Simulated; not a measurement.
SiNH4O at 12 levels of theory: results, times and hardware

SiNH4O (SMILES N=O.[SiH3-]) has 7 atoms, and is taken here with a charge of −1 and with spin multiplicity 1. A run at the CCSD(T)/pcseg-1 level (66 basis functions) took 2.8 s, on 1 thread of an Intel Xeon at 2.7 GHz.

Neighbour distances: N–O 1.28 Å, Si–H 1.46 Å, N–H 1.05 Å. No bond of normal length joins SiH3 and NHO, which come within 7.05 Å. Single points, run with an electronic-structure code. Settings: pcseg-1 (66 functions). Hardware for each run: 1 thread of an Intel Xeon at 2.7 GHz.

Method    Energy (hartree)  Correlation energy (hartree)  Wall time  Notes
PBE       −421.43369        –                             1.3 s
PBEsol    −420.42058        –                             1.7 s
B97M-V    −421.59075        –                             4.5 s
r²SCAN    −421.61283        –                             1.9 s
HF        −420.33027        –                             0.40 s
B3LYP-D4  −421.74114        –                             1.4 s
PBE0-D4   −421.43024        –                             1.8 s
ωB97X     −421.64020        –                             9.0 s
B2PLYP    −421.44114        –                             2.4 s      7 frozen orbitals
MP2       −420.80189        −0.47163                      0.87 s     7 frozen orbitals
RPA@PBE   −421.11640        −0.85971                      4.5 s      7 frozen orbitals
CCSD(T)   −420.84954        −0.51928                      2.8 s      7 frozen orbitals

With matching settings and hardware, PBE0-D4 took about 0.40 times as long as B97M-V, and B2PLYP about 0.53 times. A ratio under one can come from fewer iterations or a quieter host. No ratio to B97M-V is drawn for some of the others, because of different settings, searches for a lower state or a very short run. MP2 gives 91 % of the correlation energy of CCSD(T).

The CCSD(T) run was launched with:
    dft run in.yaml --threads 1 --pin off --max-ram 2610MiB --events-out events.jsonl --progress --plain --runs-dir runs

Each time is the wall time of a single run on a shared host, where other jobs can slow it. The times of the program are those of a development build of December 2026. Unless noted, its times include a search for a lower state from other starts. Results belong to these settings; their convergence is not shown here.
